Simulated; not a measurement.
How long does r²SCAN take for GaNH3OF?

GaNH3OF has 7 atoms, and is taken here as neutral and with spin multiplicity 1. A run at the r²SCAN-D4/def2-SVP level (89 basis functions) finished in 0.87 s, on 2 threads of an Intel Xeon Platinum 8488C (Sapphire Rapids).

Neighbour distances: Ga–F 1.87 Å, N–O 1.43 Å, O–H 0.97 Å, N–H 1.02 Å. No bond of normal length joins GaF and NH3O, which come within 1.95 Å. Single points, run with an electronic-structure code. Each one ran with 2 threads of an Intel Xeon Platinum 8488C (Sapphire Rapids).

Method     Basis                    Energy (hartree)  Wall time  Notes
r²SCAN-D4  def2-SVP (89 functions)  −2155.93098       0.87 s     no search from other starts
HF         STO-3G (36 functions)    −2128.12924       0.63 s

No cost ratio is given, since the runs differ in settings.

The r²SCAN-D4/def2-SVP run was launched with:
    dft run input.yaml --threads 2 --pin off --max-ram 4350MiB --events-out events.jsonl --progress --plain --runs-dir runs

Times are wall-clock times, each measured once on a shared host, where other jobs can slow it. The program was a development build of December 2026, and later builds may differ in speed. Unless noted, its times include a search for a lower state from other starts. The results hold for the settings shown, and need not be converged.
